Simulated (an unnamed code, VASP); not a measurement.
# MgAgH3: PBEsol and r²SCAN

The system is a crystal of composition MgAgH3. A relaxation of cell and atoms at the r²SCAN+rVV10 level (10 atoms, 6×6×6 k mesh) needed 34 s in the unnamed code, on 4 threads of an Arm Neoverse V1.

Starting cell: 10 atoms, space group I4/mcm, edges of 5.212 Å, angles of 119.7°, 119.7° and 90.6°, 10.06 Å³ per atom. Relaxation of cell and atoms, run with the unnamed code. Settings: plane waves to 500 eV with PAW; a 6×6×6 k mesh; no spin polarisation. r²SCAN+rVV10 took 34 s on 4 threads of an Arm Neoverse V1. Result: relaxed volume 10.41 Å³/atom, no gap.

The cell is the same as at the start above. Single point with forces and stress, run with VASP 6.6.1. Settings: plane waves to 600 eV with PAW (Ag, H, Mg); a 6×6×6 k mesh; no spin polarisation; PBEsol. Result: no gap, pressure −0.2 GPa.

The r²SCAN+rVV10 run was launched with `dft run input.yaml --threads 4 --pin off --max-ram 4608MiB --backend cpu --events-out ev --progress --plain --runs-dir out`.

Each time is the wall time of a single run on a host shared with other jobs, which makes it rough. The unnamed code was a development build of December 2026, and later builds may differ in speed. Results belong to these settings; their convergence is not shown here.
